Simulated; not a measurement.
# Timings for C4H9ClOSi: r²SCAN, CCSD(T) and more

C4H9ClOSi has 16 atoms, and is taken here as neutral and with spin multiplicity 1. A run at the CCSD(T)/def2-SVP level (151 basis functions) finished in 35 s, on 4 threads of an Arm Neoverse V2. Every run below took under a minute.

Neighbour distances include: Si–Cl 2.08 Å, Si–O 1.70 Å, Si–C 1.90 to 2.29 Å, C–O 1.46 Å. Single points, run with an electronic-structure code. Hardware for each run: 4 threads of an Arm Neoverse V2.

| Method | Basis | Energy (hartree) | Correlation energy (hartree) | Wall time | Notes |
| --- | --- | --- | --- | --- | --- |
| MP2 | def2-TZVPP (365 functions) | −981.42228 | −1.22932 | 11 s | 15 frozen orbitals |
| CCSD(T) | def2-SVP (151 functions) | −980.74098 | −1.07777 | 35 s | 15 frozen orbitals |

No cost ratio is given, since the runs differ in settings.

Another geometry was used too. Neighbour distances include: Si–Cl 2.00 Å, Si–O 1.65 Å, Si–C 1.91 to 2.31 Å, C–O 1.44 Å. Single point, run with an electronic-structure code. Settings: def2-SVP (151 functions); no search from other starts. r²SCAN-D4 took 2.4 s on 4 threads of an Arm Neoverse V2. Result: energy −982.22621 hartree.

The CCSD(T)/def2-SVP run was launched with `dft run input.yaml --threads 4 --pin off --max-ram 7830MiB --events-out events.jsonl --progress --plain --runs-dir runs`.

Each time is the wall time of a single run on a shared host, where other jobs can slow it. The times of the program are those of a development build of December 2026. Unless noted, its times include a search for a lower state from other starts. Results belong to these settings; their convergence is not shown here.
